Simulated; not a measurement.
C5H9ClOSi at 2 levels of theory: results, times and hardware

C5H9ClOSi (SMILES CCC(=C[SiH3])C(=O)Cl) has 17 atoms, and is taken here as neutral and with spin multiplicity 1. A run at the r²SCAN-D4/def2-SVP level (165 basis functions) finished in 3.3 s, on 4 threads of an Arm Neoverse V1. Every run below took under ten seconds.

Neighbour distances include: C–Cl 1.76 Å, Si–C 1.89 Å, C–O 1.20 Å, C–C 1.34 to 1.52 Å. Single points, computed with an electronic-structure code. Hardware for each run: 4 threads of an Arm Neoverse V1.

Method     Basis                     Energy (hartree)  Wall time  Notes
r²SCAN-D4  def2-SVP (165 functions)  −1020.20676       3.3 s      no search from other starts
HF         STO-3G (57 functions)     −1006.26169       0.32 s

No ratio is drawn from the two times, since the runs differ in settings.

The r²SCAN-D4/def2-SVP run was launched with:
    dft run input.yaml --threads 4 --pin off --max-ram 7830MiB --events-out events.jsonl --progress --plain --runs-dir runs

Each time is the wall time of a single run on a host shared with other jobs, which makes it rough. The program was a development build of December 2026, and later builds may differ in speed. Unless noted, its times include a search for a lower state from other starts. The results hold for the settings shown, and need not be converged.
